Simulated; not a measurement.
# The cost of calculations on H3SeSO

H3SeSO has 6 atoms, and is taken here with a charge of +1 and with spin multiplicity 1. A run at the CCSD(T)/def2-TZVPP level (163 basis functions) took 43 s, on 2 threads of an Arm Neoverse V1. Every run below took under a minute.

Neighbour distances include: Se–S 2.18 Å, S–O 1.60 Å, Se–H 1.47 Å, S–H 1.35 Å. Single points, computed with an electronic-structure code. Settings: def2-TZVPP (163 functions). Hardware for each run: 2 threads of an Arm Neoverse V1.

| Method | Energy (hartree) | Correlation energy (hartree) | HOMO–LUMO gap (eV) | Wall time | Notes |
| --- | --- | --- | --- | --- | --- |
| PBE-D4 | −2875.91105 | – | – | 1.6 s |  |
| r²SCAN-D4 | −2876.43656 | – | – | 3.8 s |  |
| B3LYP-D4 | −2876.56861 | – | – | 2.6 s |  |
| PBE0-D4 | −2876.01054 | – | 5.98 | 2.5 s |  |
| ωB97M-V | −2876.32255 | – | – | 8.5 s |  |
| CCSD(T) | −2874.47032 | −0.74286 | – | 43 s | 15 frozen orbitals |

On like hardware and at like settings, r²SCAN-D4 took about 2.3 times as long as PBE-D4, ωB97M-V about 5.2 times and CCSD(T) about 26 times.

The CCSD(T) run was launched with `dft run in.yaml --threads 2 --pin off --events-out ev --progress --plain --max-ram 4352MiB`.

Each time is the wall time of a single run on a host shared with other jobs, which makes it rough. The program was a development build of December 2026, and later builds may differ in speed. Unless noted, its times include a search for a lower state from other starts. Results belong to these settings; their convergence is not shown here.
